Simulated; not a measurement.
# What PBE and r²SCAN cost for CdZnTe2

The system is a crystal of composition CdZnTe2. A run at the r²SCAN level (4 atoms, 8×8×8 k mesh) finished in 22 s, on 2 threads of an Arm Neoverse V2. Every run below took under a minute.

Cell: 4 atoms, space group R-3m, edges of 7.261 Å, angles of 33.4°, 25.81 Å³ per atom. Single points with forces, stress and bands on a path, run with an electronic-structure code. Settings: an 8×8×8 k mesh; no spin polarisation. Each one ran with 2 threads of an Arm Neoverse V2.
- PBE (plane waves to 420 eV with PAW): 8.8 s; no gap, pressure 1.0 GPa, largest force 0.030 eV/Å
- r²SCAN (plane waves to 500 eV with PAW; also fields on a grid): 22 s; no gap, pressure −0.1 GPa, largest force 0.003 eV/Å

No cost ratio is given, since the runs differ in settings.

Starting cell: 4 atoms, space group R-3m, edges of 7.313 Å, angles of 33.4°, 26.32 Å³ per atom. Relaxation of cell and atoms, computed with an electronic-structure code. Settings: plane waves to 500 eV with PAW; a 6×6×6 k mesh; no spin polarisation. r²SCAN took 38 s on 2 threads of an Arm Neoverse V2. Result: relaxed volume 25.81 Å³/atom, no gap.

The r²SCAN (single point) run was launched with `dft run input.yaml --threads 2 --pin off --max-ram 2211MiB --backend cpu --events-out ev --progress --plain --runs-dir out`.

Times are wall-clock times, each measured once on a host shared with other jobs, which makes it rough. The program was a development build of December 2026, and later builds may differ in speed. The results hold for the settings shown, and need not be converged.
